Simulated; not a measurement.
# How long does CCSD(T) take for TiNH5O3?

TiNH5O3 has 10 atoms, and is taken here as neutral and with spin multiplicity 1. A run at the CCSD(T)/def2-SVP level (112 basis functions) needed 10 s, on 2 threads of an Intel Xeon 6975P-C (Granite Rapids). Every run below took under a minute.

Neighbour distances: Ti–O 1.82 to 2.14 Å, Ti–N 1.67 Å, O–H 0.96 to 0.97 Å, N–H 1.02 Å. Single points, run with an electronic-structure code. Each run used 2 threads of an Intel Xeon 6975P-C (Granite Rapids).
- MP2 (def2-TZVPP, 258 functions; 9 frozen orbitals): 5.1 s; energy −1132.01668 hartree, correlation energy −1.41772 hartree
- CCSD(T) (def2-SVP, 112 functions; 9 frozen orbitals): 10 s; energy −1131.25294 hartree, correlation energy −1.13324 hartree

No cost ratio is given, since the runs differ in settings.

The CCSD(T)/def2-SVP run was launched with `dft run input.yaml --threads 2 --pin off --max-ram 5220MiB --events-out events.jsonl --progress --plain --runs-dir runs`.

Times are wall-clock times, each measured once on a host shared with other jobs, which makes it rough. The program was a development build of December 2026, and later builds may differ in speed. Unless noted, its times include a search for a lower state from other starts. Results belong to these settings; their convergence is not shown here.
